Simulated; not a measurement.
# La16O23 at 3 levels of theory: results, times and hardware

The system is a supercell of composition La16O23 with a charge of −1 per cell. A run at the HSE06 level (39 atoms, 1×1×1 shifted k mesh) needed 2.8 min, on 8 threads of an Intel Xeon 6975P-C (Granite Rapids), building on an earlier run. Every run below took under five minutes.

Cell: 39 atoms, edges of 7.881, 7.881 and 12.376 Å, angles of 90°, 90° and 120°, 17.07 Å³ per atom. Single points with forces, run with an electronic-structure code. Settings: a 1×1×1 shifted k mesh; spin-polarised; total moment held. Hardware for each run: 8 threads of an Intel Xeon 6975P-C (Granite Rapids).
- PBE (plane waves to 550 eV with PAW (an earlier set)): 15 s; gap 0.38 eV, largest force 0.026 eV/Å, net moment 1.00 μB
- r²SCAN (plane waves to 500 eV with PAW (an earlier set)): 21 s; gap 0.48 eV, largest force 0.075 eV/Å, net moment 1.00 μB
- HSE06 (plane waves to 420 eV with PAW (an earlier set); started from an earlier run; also populations, field gradients and analysis of states): 2.8 min; gap 0.95 eV, largest force 0.287 eV/Å, net moment 1.00 μB

No ratio to PBE is drawn for r²SCAN or HSE06, since the runs differ in settings. At one k point in this cell, the results of HSE06 may be off.

The HSE06 run was launched with `dft run input.yaml --threads 8 --pin off --max-ram 18841MiB --backend cpu --events-out ev --progress --plain --runs-dir out`.

Times are wall-clock times, each measured once on a host shared with other jobs, which makes it rough. The times of the program are those of a development build of December 2026. With spin, its times can include a search for a lower state. Gaps lie between the cell's highest filled and lowest empty level on the k mesh. The 1×1×1 mesh is coarse, and a denser one would cost more. The results hold for the settings shown, and need not be converged.
